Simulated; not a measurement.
How long does B3LYP take for C9H10?

C9H10 (SMILES c1ccc2c(c1)CCC2) has 19 atoms, and is taken here as neutral and with spin multiplicity 3, which need not be its ground state. A run at the B3LYP-D4/def2-TZVP level (339 basis functions) needed 73 s, on 4 threads of an Arm Neoverse V2.

Neighbour distances: C–C 1.39 to 1.54 Å, C–H 1.08 to 1.10 Å. Single point with forces, run with an electronic-structure code. Settings: def2-TZVP (339 functions); unrestricted. B3LYP-D4 took 73 s on 4 threads of an Arm Neoverse V2. Result: energy −348.98952 hartree, dipole 0.65 D.

Another geometry was used too. Neighbour distances: C–C 1.38 to 1.54 Å, C–H 1.08 to 1.09 Å. Single point, computed with an electronic-structure code. Settings: def2-SVP (176 functions); unrestricted; no search from other starts. r²SCAN-D4 took 6.9 s on 2 threads of an Intel Xeon 6975P-C (Granite Rapids). Result: energy −348.37326 hartree.

The B3LYP-D4/def2-TZVP run was launched with:
    dft run input.yaml --threads 4 --pin off --max-ram 11264MiB --backend cpu --events-out ev --progress --plain --runs-dir out

Times are wall-clock times, each measured once on a shared host, where other jobs can slow it. The times of the program are those of a development build of December 2026. Unless noted, its times include a search for a lower state from other starts. The results hold for the settings shown, and need not be converged.
